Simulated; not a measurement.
What PBE and CCSD(T) cost for SiNH8F

SiNH8F has 11 atoms, and is taken here as neutral and with spin multiplicity 1. A run at the CCSD(T)/def2-TZVPP level (216 basis functions) finished in 15 s, on 4 threads of an Intel Xeon 6975P-C (Granite Rapids). Every run below took under a minute.

Neighbour distances: Si–F 1.74 Å, Si–H 1.49 to 1.66 Å, N–H 1.01 to 1.18 Å. No bond of normal length joins SiH4F and NH4, which come within 1.14 Å. The geometry comes from a search for a transition state. Single points, run with an electronic-structure code. Each one ran with 4 threads of an Intel Xeon 6975P-C (Granite Rapids).

Method     Basis                       Energy (hartree)  Correlation energy (hartree)  HOMO–LUMO gap (eV)  Wall time  Notes
BLYP-D4    def2-TZVPP (216 functions)  −448.90955        –                             –                   0.70 s
PBE-D4     def2-TZVPP (216 functions)  −448.62234        –                             –                   0.70 s
B97M-V     def2-TZVPP (216 functions)  −448.82345        –                             –                   2.3 s
r²SCAN-D4  def2-TZVPP (216 functions)  −448.84245        –                             –                   1.1 s
HF         STO-3G (27 functions)       −441.81170        –                             –                   0.10 s
B3LYP-D4   def2-TZVPP (216 functions)  −448.98595        –                             –                   0.90 s
PBE0-D4    def2-TZVPP (216 functions)  −448.65638        –                             6.13                0.95 s
ωB97M-V    def2-TZVPP (216 functions)  −448.84192        –                             –                   2.3 s
B2PLYP     def2-TZVPP (216 functions)  −448.71257        –                             –                   1.7 s      7 frozen orbitals
MP2        def2-QZVPP (424 functions)  −448.24187        −0.72858                      –                   7.5 s      7 frozen orbitals
RPA@PBE    def2-TZVPP (216 functions)  −448.58287        −1.13510                      –                   1.7 s      7 frozen orbitals
CCSD(T)    def2-TZVPP (216 functions)  −448.23164        −0.73558                      –                   15 s       7 frozen orbitals

At the same numerical settings on the same kind of machine, B2PLYP/def2-TZVPP took about 0.74 times as long as B97M-V/def2-TZVPP, RPA@PBE/def2-TZVPP about 0.74 times and CCSD(T)/def2-TZVPP about 6.5 times. A ratio under one can come from fewer iterations or a quieter host. No ratio to B97M-V/def2-TZVPP is drawn for B3LYP-D4/def2-TZVPP, PBE0-D4/def2-TZVPP or MP2/def2-QZVPP, because of different settings or a very short run.

The CCSD(T)/def2-TZVPP run was launched with:
    dft run in.yaml --threads 4 --pin off --events-out ev --progress --plain --max-ram 9574MiB

Each time is the wall time of a single run on a shared host, where other jobs can slow it. The times of the program are those of a development build of December 2026. Unless noted, its times include a search for a lower state from other starts. The results hold for the settings shown, and need not be converged.
